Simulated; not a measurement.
# Timings for SnNH2F3: ωB97X and PBE0

SnNH2F3 has 7 atoms, and is taken here with a charge of +1 and with spin multiplicity 2. A run at the PBE0/def2-TZVPD level (231 basis functions) needed 9.3 s, on 2 threads of an Intel Xeon 6975P-C (Granite Rapids).

Neighbour distances: Sn–F 1.91 to 1.92 Å, Sn–N 2.00 Å, N–H 1.02 Å. Single point, computed with an electronic-structure code. Settings: def2-TZVPD (231 functions); unrestricted; core potential. PBE0 took 9.3 s on 2 threads of an Intel Xeon 6975P-C (Granite Rapids). Result: energy −569.28830 hartree.

Another geometry was used too. Neighbour distances: Sn–F 1.79 to 2.01 Å, Sn–N 1.89 Å, N–H 0.85 to 1.10 Å. The geometry need not be a minimum. Single point, run with an electronic-structure code. Settings: def2-mTZVPP (142 functions); restricted open-shell; core potential. ωB97X took 11 s on 4 threads of an Arm Neoverse V2. Result: energy −569.50064 hartree.

The PBE0/def2-TZVPD run was launched with `dft run input.yaml --threads 2 --pin off --max-ram 5220MiB --events-out events.jsonl --progress --plain --runs-dir runs`.

Times are wall-clock times, each measured once on a host shared with other jobs, which makes it rough. The program was a development build of December 2026, and later builds may differ in speed. Unless noted, its times include a search for a lower state from other starts. Results belong to these settings; their convergence is not shown here.
